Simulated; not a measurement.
# How long does PBE0 take for GaNO2F2?

GaNO2F2 (SMILES [F][Ga-]1([F])[O]N=[O+]1) has 6 atoms, and is taken here as neutral and with spin multiplicity 3, which need not be its ground state. A run at the PBE0/def2-TZVPD level (251 basis functions) finished in 29 s, on 1 thread of an Intel Xeon 6975P-C (Granite Rapids). Every run below took under a minute.

Neighbour distances: Ga–F 1.73 Å, Ga–O 2.02 Å, N–O 1.25 Å. Single point, computed with an electronic-structure code. Settings: def2-TZVPD (251 functions); unrestricted. PBE0 took 29 s on 1 thread of an Intel Xeon 6975P-C (Granite Rapids). Result: energy −2329.17839 hartree.

Another geometry was used too. Neighbour distances: Ga–F 1.75 Å, Ga–O 2.13 Å, N–O 1.21 Å. Single point, run with an electronic-structure code. Settings: def2-SVP (102 functions); unrestricted; no search from other starts. r²SCAN-D4 took 3.6 s on 1 thread of an Intel Xeon 6975P-C (Granite Rapids). Result: energy −2328.89908 hartree.

The PBE0/def2-TZVPD run was launched with `dft run input.yaml --threads 1 --pin off --max-ram 2610MiB --events-out events.jsonl --progress --plain --runs-dir runs`.

Times are wall-clock times, each measured once on a host shared with other jobs, which makes it rough. The program was a development build of December 2026, and later builds may differ in speed. Unless noted, its times include a search for a lower state from other starts. The results hold for the settings shown, and need not be converged.
